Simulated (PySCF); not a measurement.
# C6H7FO2: results and run times by method

C6H7FO2 (SMILES COC(=O)C1=CC1CF) has 16 atoms, and is taken here as neutral and with spin multiplicity 1. An NMR calculation at the PBE0/pcSseg-1 level (188 basis functions) needed 44 s in PySCF, on 1 thread of an Arm Neoverse N1. Every run below took under five minutes.

Neighbour distances: C–F 1.38 Å, C–O 1.21 to 1.42 Å, C–C 1.31 to 1.51 Å, C–H 1.06 to 1.10 Å. NMR calculations, run with PySCF 2.14.0 (with in-house routines). Settings: pcSseg-1 (188 functions); density fitting. Hardware for each run: 1 thread of an Arm Neoverse N1.
- OPBE: 61 s; mean C shielding 91.3 ppm, mean H shielding 27.12 ppm, HOMO–LUMO gap 3.78 eV
- PBE0 (also field gradients): 44 s; mean C shielding 85.8 ppm, mean H shielding 27.14 ppm, HOMO–LUMO gap 6.00 eV
- X3LYP (also field gradients): 32 s; mean C shielding 80.0 ppm, mean H shielding 27.23 ppm, HOMO–LUMO gap 5.72 eV

No ratio to OPBE is drawn for PBE0 or X3LYP, since the runs differ in settings.

Times are wall-clock times, each measured once on a host shared with other jobs, which makes it rough. Results belong to these settings; their convergence is not shown here.
